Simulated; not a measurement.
# How long does r²SCAN take for C2HGaO?

C2HGaO (SMILES C#[C][Ga][O-]) has 5 atoms, and is taken here with a charge of −1 and with spin multiplicity 2. A run at the r²SCAN-D4/def2-SVPD level (109 basis functions) finished in 4.5 s, on 2 threads of an Arm Neoverse V1. Every run below took under ten seconds.

Neighbour distances: Ga–O 1.66 Å, Ga–C 2.16 Å, C–C 1.22 Å, C–H 1.06 Å. Single points, computed with an electronic-structure code. Settings: unrestricted. Hardware for each run: 2 threads of an Arm Neoverse V1.

| Method | Basis | Energy (hartree) | Wall time | Notes |
| --- | --- | --- | --- | --- |
| r²SCAN-D4 | def2-SVPD (109 functions) | −2076.38547 | 4.5 s | no search from other starts |
| HF | STO-3G (34 functions) | −2049.98902 | 2.9 s |  |

No cost ratio is given, since the runs differ in settings. ⟨S²⟩ of the unrestricted determinant reaches 1.71, against 0.75 for a pure spin state.

The r²SCAN-D4/def2-SVPD run was launched with `dft run input.yaml --threads 2 --pin off --max-ram 4350MiB --events-out events.jsonl --progress --plain --runs-dir runs`.

Times are wall-clock times, each measured once on a shared host, where other jobs can slow it. The times of the program are those of a development build of December 2026. Unless noted, its times include a search for a lower state from other starts. Results belong to these settings; their convergence is not shown here.
